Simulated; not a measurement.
What PBE and B2PLYP cost for C2H2CuF

C2H2CuF has 6 atoms, and is taken here as neutral and with spin multiplicity 1. A geometry optimisation at the B2PLYP/def2-TZVPP level (185 basis functions) needed 49 s, on 4 threads of an AMD EPYC 9R14 (Zen 4). Every run below took under a minute.

Neighbour distances at the start: Cu–F 1.75 Å, Cu–C 1.96 Å, C–C 1.26 Å, C–H 1.09 Å. Geometry optimisations, run with an electronic-structure code.

Method     Basis                       Energy (hartree)  Dipole (D)  Wall time  Hardware                                                Notes
PBE-D4     def2-SVP (83 functions)     −1816.92641       4.89        6.1 s      2 threads, Intel Xeon Platinum 8488C (Sapphire Rapids)
r²SCAN-D4  def2-TZVPP (185 functions)  −1817.73676       5.43        9.4 s      4 threads, AMD EPYC 9R45 (Zen 5)
HF         def2-SVP (83 functions)     −1814.84097       7.74        11 s       2 threads, Intel Xeon Platinum 8488C (Sapphire Rapids)
B3LYP-D4   def2-TZVPP (185 functions)  −1817.88747       6.01        9.4 s      4 threads, AMD EPYC 9R45 (Zen 5)
PBE0-D4    def2-TZVPP (185 functions)  −1817.38918       5.92        13 s       4 threads, Intel Xeon Platinum 8488C (Sapphire Rapids)
B2PLYP     def2-TZVPP (185 functions)  −1817.43706       –           49 s       4 threads, AMD EPYC 9R14 (Zen 4)                        12 frozen orbitals

No ratio to PBE-D4/def2-SVP is drawn for the higher levels, since the runs differ in hardware and settings.

The B2PLYP/def2-TZVPP run was launched with:
    dft run input.yaml --threads 4 --pin off --max-ram 10240MiB --backend cpu --events-out ev --progress --plain --runs-dir out

Each time is the wall time of a single run on a shared host, where other jobs can slow it. The times of the program are those of a development build of December 2026. Unless noted, its times include a search for a lower state from other starts. Results belong to these settings; their convergence is not shown here.
